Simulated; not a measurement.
# SiNH2OCl3 at 2 levels of theory: results, times and hardware

SiNH2OCl3 (SMILES Cl.Cl.N#[Si]OCl) has 8 atoms, and is taken here as neutral and with spin multiplicity 1. A run at the r²SCAN-D4/def2-SVP level (110 basis functions) needed 1.1 s, on 2 threads of an Intel Xeon 6975P-C (Granite Rapids).

Neighbour distances: O–Cl 1.73 Å, Si–O 1.56 Å, Si–N 1.56 Å, Cl–H 1.28 to 1.32 Å. No bond of normal length joins HCl, SiNOCl and HCl, which come within 1.61 Å. Single points, computed with an electronic-structure code. Each run used 2 threads of an Intel Xeon 6975P-C (Granite Rapids).

| Method | Basis | Energy (hartree) | HOMO–LUMO gap (eV) | Wall time | Notes |
| --- | --- | --- | --- | --- | --- |
| r²SCAN-D4 | def2-SVP (110 functions) | −1800.29016 | 0.79 | 1.1 s | no search from other starts |
| HF | STO-3G (48 functions) | −1777.77444 | – | 0.26 s |  |

No cost ratio is given, since the runs differ in settings.

The r²SCAN-D4/def2-SVP run was launched with `dft run input.yaml --threads 2 --pin off --max-ram 4350MiB --events-out events.jsonl --progress --plain --runs-dir runs`.

Times are wall-clock times, each measured once on a shared host, where other jobs can slow it. The program was a development build of December 2026, and later builds may differ in speed. Unless noted, its times include a search for a lower state from other starts. Results belong to these settings; their convergence is not shown here.
